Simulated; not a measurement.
# C4H10CaO at 2 levels of theory: results, times and hardware

C4H10CaO has 16 atoms, and is taken here as neutral and with spin multiplicity 1. A run at the r²SCAN-D4/def2-SVP level (144 basis functions) took 14 s, on 2 threads of an AMD EPYC (Zen 3). Every run below took under a minute.

Neighbour distances include: Ca–O 1.87 Å, Ca–C 2.84 to 2.98 Å, C–O 1.36 Å, C–C 1.53 to 1.55 Å. Single points, computed with an electronic-structure code. Hardware for each run: 2 threads of an AMD EPYC (Zen 3).
- r²SCAN-D4 (def2-SVP, 144 functions; no search from other starts): 14 s; energy −910.79962 hartree
- HF (STO-3G, 48 functions): 2.3 s; energy −899.09567 hartree

No cost ratio is given, since the runs differ in settings.

The r²SCAN-D4/def2-SVP run was launched with `dft run input.yaml --threads 2 --pin off --max-ram 4350MiB --events-out events.jsonl --progress --plain --runs-dir runs`.

Each time is the wall time of a single run on a host shared with other jobs, which makes it rough. The times of the program are those of a development build of December 2026. Unless noted, its times include a search for a lower state from other starts. Results belong to these settings; their convergence is not shown here.
